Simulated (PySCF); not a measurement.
# C2H9ClP2Si at 2 levels of theory: results, times and hardware

C2H9ClP2Si (SMILES CC[Si](P)(P)Cl) has 15 atoms, and is taken here as neutral and with spin multiplicity 1. A TDDFT calculation at the PBE0/def2-SVPD level (211 basis functions) took 33 s in PySCF, on 1 thread of an Arm Neoverse V2.

Neighbour distances include: Si–Cl 2.04 Å, Si–P 2.27 to 2.28 Å, Si–C 1.93 Å, C–C 1.52 Å. TDDFT calculations with polarisability, computed with PySCF 2.14.0 (with in-house routines). Settings: def2-SVPD (211 functions); density fitting. Each one ran with 1 thread of an Arm Neoverse V2.

| Method | Lowest singlet excitation (eV) | HOMO–LUMO gap (eV) | Wall time | Notes |
| --- | --- | --- | --- | --- |
| PW91 | 5.48 | 5.35 | 30 s | 1 singlet; Tamm–Dancoff |
| PBE0 | 6.04 | 7.26 | 33 s | 6 singlets and 2 triplets |

No cost ratio is given, since the runs differ in settings.

Each time is the wall time of a single run on a shared host, where other jobs can slow it. Results belong to these settings; their convergence is not shown here.
